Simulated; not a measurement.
# C7H6N2 at 2 levels of theory: results, times and hardware

C7H6N2 (SMILES C#Cc1nccc(C)n1) has 15 atoms, and is taken here as neutral and with spin multiplicity 1. A run at the r²SCAN-D4/def2-SVP level (156 basis functions) took 2.6 s, on 4 threads of an Arm Neoverse V1. Every run below took under ten seconds.

Neighbour distances: C–N 1.32 to 1.33 Å, C–C 1.20 to 1.49 Å, C–H 1.05 to 1.09 Å. Single points, computed with an electronic-structure code. Hardware for each run: 4 threads of an Arm Neoverse V1.
- r²SCAN-D4 (def2-SVP, 156 functions; no search from other starts): 2.6 s; energy −379.28483 hartree
- HF (STO-3G, 51 functions): 0.24 s; energy −372.69343 hartree

No cost ratio is given, since the runs differ in settings.

The r²SCAN-D4/def2-SVP run was launched with `dft run input.yaml --threads 4 --pin off --max-ram 7830MiB --events-out events.jsonl --progress --plain --runs-dir runs`.

Each time is the wall time of a single run on a host shared with other jobs, which makes it rough. The program was a development build of December 2026, and later builds may differ in speed. Unless noted, its times include a search for a lower state from other starts. Results belong to these settings; their convergence is not shown here.
